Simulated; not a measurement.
How long does CCSD(T) take for C5H12S?

C5H12S has 18 atoms, and is taken here with a charge of +1 and with spin multiplicity 2. A run at the CCSD(T)/def2-TZVPP level (365 basis functions) needed 80 s, on one NVIDIA H100 GPU and 2 threads of an AMD EPYC 7R13 (Zen 3). Every run below took under five minutes.

Neighbour distances: C–S 1.80 to 1.81 Å, C–C 1.52 Å, C–H 1.09 to 1.10 Å. Single points, run with an electronic-structure code. Settings: unrestricted. Each one ran with one NVIDIA H100 GPU and 2 threads of an AMD EPYC 7R13 (Zen 3).

Method     Basis                       Energy (hartree)  Correlation energy (hartree)  Wall time  Notes
PBE-D4     def2-TZVPP (365 functions)  −595.29186        –                             4.3 s
r²SCAN-D4  def2-TZVPP (365 functions)  −595.58513        –                             7.0 s
B3LYP-D4   def2-TZVPP (365 functions)  −595.78104        –                             3.4 s
PBE0-D4    def2-TZVPP (365 functions)  −595.35879        –                             3.5 s
ωB97M-V    def2-TZVPP (365 functions)  −595.58384        –                             7.5 s
B2PLYP     def2-TZVPP (365 functions)  −595.40748        –                             3.8 s      10 frozen orbitals
MP2        def2-QZVPP (715 functions)  −594.78151        −1.08730                      6.0 s      10 frozen orbitals
CCSD(T)    def2-TZVPP (365 functions)  −594.81544        −1.14199                      80 s       10 frozen orbitals

No ratio to PBE-D4/def2-TZVPP is drawn for the higher levels, because of different settings or searches for a lower state.

The CCSD(T)/def2-TZVPP run was launched with:
    dft run in.yaml --threads 2 --pin off --events-out ev --progress --plain --max-ram 31744MiB --backend cuda --devices 0, --max-vram 18GiB

Each time is the wall time of a single run on a shared host, where other jobs can slow it. Other jobs may have used the GPU too. The times of the program are those of a development build of December 2026. Unless noted, its times include a search for a lower state from other starts. Results belong to these settings; their convergence is not shown here.
